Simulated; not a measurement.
# La16O25: results and run times by method

The system is a supercell of composition La16O25 with a charge of −1 per cell. A run at the HSE06 level (41 atoms, 1×1×1 shifted k mesh) needed 4.6 min, on 8 threads of an AMD EPYC 7R43 (Zen 3), building on an earlier run. Every run below took under five minutes.

Cell: 41 atoms, edges of 7.881, 7.881 and 12.376 Å, angles of 90°, 90° and 120°, 16.24 Å³ per atom. Single points with forces, run with an electronic-structure code. Settings: a 1×1×1 shifted k mesh; spin-polarised; total moment held. Each run used 8 threads of an AMD EPYC 7R43 (Zen 3).

| Method | Basis | Gap (eV) | Largest force (eV/Å) | Net moment (μB) | Wall time | Notes |
| --- | --- | --- | --- | --- | --- | --- |
| PBE | PAW (an earlier set), 550 eV | 1.21 | 0.027 | 1.00 | 22 s |  |
| r²SCAN | PAW (an earlier set), 500 eV | 1.94 | 0.101 | 1.00 | 31 s |  |
| HSE06 | PAW (an earlier set), 420 eV | 3.32 | 0.228 | 1.00 | 4.6 min | started from an earlier run; also populations, field gradients and analysis of states |

No ratio to PBE is drawn for r²SCAN or HSE06, since the runs differ in settings.

The HSE06 run was launched with `dft run input.yaml --threads 8 --pin off --max-ram 19783MiB --backend cpu --events-out ev --progress --plain --runs-dir out`.

Times are wall-clock times, each measured once on a host shared with other jobs, which makes it rough. The program was a development build of December 2026, and later builds may differ in speed. With spin, its times can include a search for a lower state. Gaps lie between the cell's highest filled and lowest empty level on the k mesh. The 1×1×1 mesh is coarse, and a denser one would cost more. The results hold for the settings shown, and need not be converged.
